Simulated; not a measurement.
What PBE and CCSD(T) cost for CH6AlLiSi

CH6AlLiSi has 10 atoms, and is taken here as neutral and with spin multiplicity 1. A run at the CCSD(T)/def2-TZVPP level (218 basis functions) finished in 60 s, on 2 threads of an Arm Neoverse V2.

Neighbour distances include: Al–Si 2.53 Å, Si–C 1.85 Å, Al–C 2.20 Å, Li–Si 2.43 Å. Single points, run with an electronic-structure code. Settings: def2-TZVPP (218 functions). Each one ran with 2 threads of an Arm Neoverse V2.

Method     Energy (hartree)  Correlation energy (hartree)  HOMO–LUMO gap (eV)  Wall time  Notes
PBE-D4     −580.77671        –                             –                   2.8 s
r²SCAN-D4  −581.05586        –                             –                   6.0 s
B3LYP-D4   −581.20904        –                             –                   3.4 s
PBE0-D4    −580.83983        –                             3.51                3.7 s
ωB97M-V    −581.05910        –                             –                   14 s
CCSD(T)    −580.14462        −0.52357                      –                   60 s       11 frozen orbitals

At the same numerical settings on the same kind of machine, r²SCAN-D4 took about 2.1 times as long as PBE-D4, ωB97M-V about 4.8 times and CCSD(T) about 21 times.

The CCSD(T) run was launched with:
    dft run in.yaml --threads 2 --pin off --events-out ev --progress --plain --max-ram 4352MiB

Each time is the wall time of a single run on a host shared with other jobs, which makes it rough. The times of the program are those of a development build of December 2026. Unless noted, its times include a search for a lower state from other starts. Results belong to these settings; their convergence is not shown here.
